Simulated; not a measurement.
# Ga4Bi3As at 2 levels of theory: results, times and hardware

The system is a crystal of composition Ga4Bi3As. A run at the r²SCAN level (8 atoms, 6×6×2 k mesh) needed 27 s, on 2 threads of an Arm Neoverse V1. Every run below took under a minute.

Cell: 8 atoms, space group P-4m2, edges of 4.373, 4.373 and 12.375 Å, angles of 90°, 29.58 Å³ per atom. Single points with forces and stress, run with an electronic-structure code. Settings: a 6×6×2 k mesh; no spin polarisation. Each one ran with 2 threads of an Arm Neoverse V1.
- PBE (plane waves to 420 eV with PAW; also bands on a path): 19 s; no gap, pressure 2.0 GPa, largest force 0.048 eV/Å
- r²SCAN (plane waves to 500 eV with PAW): 27 s; no gap, pressure 0.0 GPa, largest force 0.001 eV/Å

No ratio is drawn from the two times, since the runs differ in settings.

The r²SCAN run was launched with `dft run input.yaml --threads 2 --pin off --max-ram 3686MiB --backend cpu --events-out ev --progress --plain --runs-dir out`.

Each time is the wall time of a single run on a shared host, where other jobs can slow it. The program was a development build of December 2026, and later builds may differ in speed. The results hold for the settings shown, and need not be converged.
